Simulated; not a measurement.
# The cost of calculations on GaSnH3BrF

GaSnH3BrF (SMILES [F][Ga]([Br])[SnH3]) has 7 atoms, and is taken here as neutral and with spin multiplicity 1. A run at the CCSD(T)/def2-TZVPP level (219 basis functions) needed 4.4 min, on 4 threads of an Arm Neoverse V2. Every run below took under five minutes.

Neighbour distances: Ga–Sn 2.60 Å, Ga–Br 2.29 Å, Ga–F 1.75 Å, Sn–H 1.70 Å. Single points, computed with an electronic-structure code. Settings: core potential. Each run used 4 threads of an Arm Neoverse V2.

| Method | Basis | Energy (hartree) | Correlation energy (hartree) | HOMO–LUMO gap (eV) | Dipole (D) | Wall time | Notes |
| --- | --- | --- | --- | --- | --- | --- | --- |
| LDA | def2-TZVPP (219 functions) | −4807.52395 | – | 4.33 | – | 1.4 s |  |
| revPBE-D4 | def2-TZVPP (219 functions) | −4814.76360 | – | 4.45 | – | 2.3 s |  |
| B97M-V | def2-TZVPP (219 functions) | −4814.23923 | – | 4.75 | – | 10 s |  |
| r²SCAN-D4 | def2-TZVPP (219 functions) | −4815.12037 | – | 4.83 | 3.01 | 6.0 s | also forces |
| BHLYP-D4 | def2-TZVPP (219 functions) | −4814.97296 | – | 7.95 | – | 4.5 s |  |
| HSE06-D4 | def2-TZVPP (219 functions) | −4814.46490 | – | 5.49 | – | 4.3 s |  |
| PBE0-D4 | def2-TZVPP (219 functions) | −4814.46709 | – | 6.24 | – | 4.1 s |  |
| B2PLYP | def2-TZVPP (219 functions) | −4814.09201 | – | – | – | 7.0 s | 23 frozen orbitals |
| MP2 | def2-QZVPP (407 functions) | −4812.32931 | −1.87850 | – | – | 22 s | 23 frozen orbitals |
| RPA@PBE | def2-TZVPP (219 functions) | −4811.87787 | −1.60679 | – | – | 6.0 s | 23 frozen orbitals |
| CCSD(T) | def2-TZVPP (219 functions) | −4811.47472 | −1.11973 | – | – | 4.4 min | 23 frozen orbitals |

With matching settings and hardware, B2PLYP/def2-TZVPP took about 5.2 times as long as LDA/def2-TZVPP, RPA@PBE/def2-TZVPP about 4.4 times and CCSD(T)/def2-TZVPP about 190 times. No ratio to LDA/def2-TZVPP is drawn for r²SCAN-D4/def2-TZVPP or MP2/def2-QZVPP, since the runs differ in settings.

The CCSD(T)/def2-TZVPP run was launched with `dft run in.yaml --threads 4 --pin off --events-out ev --progress --plain --max-ram 10444MiB`.

Each time is the wall time of a single run on a host shared with other jobs, which makes it rough. The times of the program are those of a development build of December 2026. Unless noted, its times include a search for a lower state from other starts. Results belong to these settings; their convergence is not shown here.
